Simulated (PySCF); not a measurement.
# How long does PBE0 take for C6H18N2Si?

C6H18N2Si (SMILES CC(C)N[SiH2]NC(C)C) has 27 atoms, and is taken here as neutral and with spin multiplicity 1. An NMR calculation at the PBE0/pcSseg-1 level (250 basis functions) took 2.1 min in PySCF, on 1 thread of an Intel Xeon at 2.7 GHz. Every run below took under five minutes.

Neighbour distances include: Si–N 1.74 Å, C–N 1.45 Å, C–C 1.52 to 1.53 Å, Si–H 1.50 Å. NMR calculations, run with PySCF 2.14.0 (with in-house routines). Settings: pcSseg-1 (250 functions); density fitting. Each run used 1 thread of an Intel Xeon at 2.7 GHz.

| Method | Mean C shielding (ppm) | Mean H shielding (ppm) | HOMO–LUMO gap (eV) | Wall time | Notes |
| --- | --- | --- | --- | --- | --- |
| KT2 | 147.3 | 29.38 | 5.31 | 1.9 min |  |
| PBE0 | 150.1 | 29.58 | 7.62 | 2.1 min | also field gradients and fields on a grid |

No ratio is drawn from the two times, since the runs differ in settings.

Each time is the wall time of a single run on a host shared with other jobs, which makes it rough. Results belong to these settings; their convergence is not shown here.
